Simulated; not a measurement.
# Timings for Sr4S5: PBE and PBE0

Sr4S5 has 9 atoms, and is taken here with a charge of +1 and with spin multiplicity 2. A run at the PBE0-D4/def2-TZVP level (317 basis functions) needed 82 s, on 4 threads of an Arm Neoverse V2. Every run below took under five minutes.

Neighbour distances: Sr–Sr 3.74 to 3.97 Å, Sr–S 2.76 to 3.03 Å, S–S 2.16 Å. Single points, run with an electronic-structure code. Settings: def2-TZVP (317 functions); unrestricted; no search from other starts; core potential. Each run used 4 threads of an Arm Neoverse V2.
- PBE-D4 (started from an earlier run): 54 s; energy −2113.38282 hartree
- PBE0-D4: 82 s; energy −2113.50549 hartree

No ratio is drawn from the two times, since the runs differ in settings.

The PBE0-D4 run was launched with `dft run in.yaml --threads 4 --pin off --events-out ev --progress --plain --max-ram 4787MiB`.

Times are wall-clock times, each measured once on a host shared with other jobs, which makes it rough. The program was a development build of December 2026, and later builds may differ in speed. Results belong to these settings; their convergence is not shown here.
